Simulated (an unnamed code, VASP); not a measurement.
# The cost of calculations on RbCu

The system is a crystal of composition RbCu. A relaxation of cell and atoms at the r²SCAN level (2 atoms, 10×10×10 k mesh) took 33 s in the unnamed code, on 1 thread of an Arm Neoverse V2.

Starting cell: 2 atoms, space group Pm-3m, edges of 4.066 Å, angles of 90°, 33.60 Å³ per atom. Relaxation of cell and atoms, run with the unnamed code. Settings: plane waves to 500 eV with PAW; a 10×10×10 k mesh; no spin polarisation. r²SCAN took 33 s on 1 thread of an Arm Neoverse V2. Result: relaxed volume 34.84 Å³/atom, no gap.

Another cell: 2 atoms, space group Pm-3m, edges of 3.888 Å, angles of 90°, 29.38 Å³ per atom. Single point, computed with VASP 6.6.1. Settings: plane waves to 600 eV with PAW (Cu, Rb_sv); a 12×12×12 k mesh; no spin polarisation; LDA. Result: no gap, pressure 0.1 GPa.

A busy host probably lengthened the run of LDA.

The r²SCAN run was launched with `dft run input.yaml --threads 1 --pin off --max-ram 2560MiB --backend cpu --events-out ev --progress --plain --runs-dir out`.

Each time is the wall time of a single run on a shared host, where other jobs can slow it. The unnamed code was a development build of December 2026, and later builds may differ in speed. The results hold for the settings shown, and need not be converged.
